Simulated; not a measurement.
# How long does r²SCAN take for C4H6F2O2?

C4H6F2O2 (SMILES COC1(F)OC1(C)F) has 14 atoms, and is taken here as neutral and with spin multiplicity 1. A run at the r²SCAN-D4/def2-SVP level (142 basis functions) took 1.7 s, on 4 threads of an Arm Neoverse V2. Every run below took under ten seconds.

Neighbour distances: C–F 1.36 Å, C–O 1.34 to 1.43 Å, C–C 1.46 to 1.50 Å, C–H 1.09 Å. Single points, run with an electronic-structure code. Each run used 4 threads of an Arm Neoverse V2.

| Method | Basis | Energy (hartree) | Wall time | Notes |
| --- | --- | --- | --- | --- |
| r²SCAN-D4 | def2-SVP (142 functions) | −505.49995 | 1.7 s | no search from other starts |
| HF | STO-3G (46 functions) | −496.85218 | 0.16 s |  |

No ratio is drawn from the two times, since the runs differ in settings.

The r²SCAN-D4/def2-SVP run was launched with `dft run input.yaml --threads 4 --pin off --max-ram 7830MiB --events-out events.jsonl --progress --plain --runs-dir runs`.

Times are wall-clock times, each measured once on a shared host, where other jobs can slow it. The times of the program are those of a development build of December 2026. Unless noted, its times include a search for a lower state from other starts. Results belong to these settings; their convergence is not shown here.
